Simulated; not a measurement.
# What HF and r²SCAN cost for AgZnSiH3S

AgZnSiH3S has 7 atoms, and is taken here as neutral and with spin multiplicity 1. A run at the r²SCAN-D4/def2-SVP level (113 basis functions) finished in 3.3 s, on 2 threads of an Arm Neoverse V1. Every run below took under ten seconds.

Neighbour distances include: Ag–Zn 2.50 Å, Ag–Si 2.48 Å, Si–S 2.28 Å, S–H 1.32 Å. Single points, run with an electronic-structure code. Hardware for each run: 2 threads of an Arm Neoverse V1.
- r²SCAN-D4 (def2-SVP, 113 functions; no search from other starts; core potential): 3.3 s; energy −2615.38204 hartree
- HF (STO-3G, 66 functions): 4.5 s; energy −7584.32492 hartree

No cost ratio is given, since the runs differ in settings.

The r²SCAN-D4/def2-SVP run was launched with `dft run input.yaml --threads 2 --pin off --max-ram 4350MiB --events-out events.jsonl --progress --plain --runs-dir runs`.

Times are wall-clock times, each measured once on a host shared with other jobs, which makes it rough. The times of the program are those of a development build of December 2026. Unless noted, its times include a search for a lower state from other starts. Results belong to these settings; their convergence is not shown here.
